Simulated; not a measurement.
C2H9NOSi3: results and run times by method

C2H9NOSi3 (SMILES O=CN1[SiH2]C[SiH2][SiH2]1) has 16 atoms, and is taken here as neutral and with spin multiplicity 1. A run at the CCSD(T)/def2-SVP level (155 basis functions) finished in 38 s, on 4 threads of an Arm Neoverse V1.

Neighbour distances include: Si–Si 2.36 Å, Si–N 1.79 to 1.81 Å, Si–C 1.88 to 1.91 Å, C–O 1.21 Å. Single points, computed with an electronic-structure code. Each one ran with 4 threads of an Arm Neoverse V1.

Method   Basis                       Energy (hartree)  Correlation energy (hartree)  Wall time  Notes
MP2      def2-TZVPP (376 functions)  −1078.40035       −1.12545                      14 s       19 frozen orbitals
CCSD(T)  def2-SVP (155 functions)    −1077.73131       −1.00866                      38 s       19 frozen orbitals

No cost ratio is given, since the runs differ in settings.

Another geometry was used too. Neighbour distances include: Si–Si 2.31 Å, Si–N 1.75 to 1.79 Å, Si–C 1.90 to 1.92 Å, C–O 1.21 Å. Single point, computed with an electronic-structure code. Settings: def2-SVP (155 functions); no search from other starts. r²SCAN-D4 took 3.3 s on 4 threads of an Arm Neoverse V1. Result: energy −1079.51946 hartree.

The CCSD(T)/def2-SVP run was launched with:
    dft run input.yaml --threads 4 --pin off --max-ram 7830MiB --events-out events.jsonl --progress --plain --runs-dir runs

Times are wall-clock times, each measured once on a host shared with other jobs, which makes it rough. The times of the program are those of a development build of December 2026. Unless noted, its times include a search for a lower state from other starts. Results belong to these settings; their convergence is not shown here.
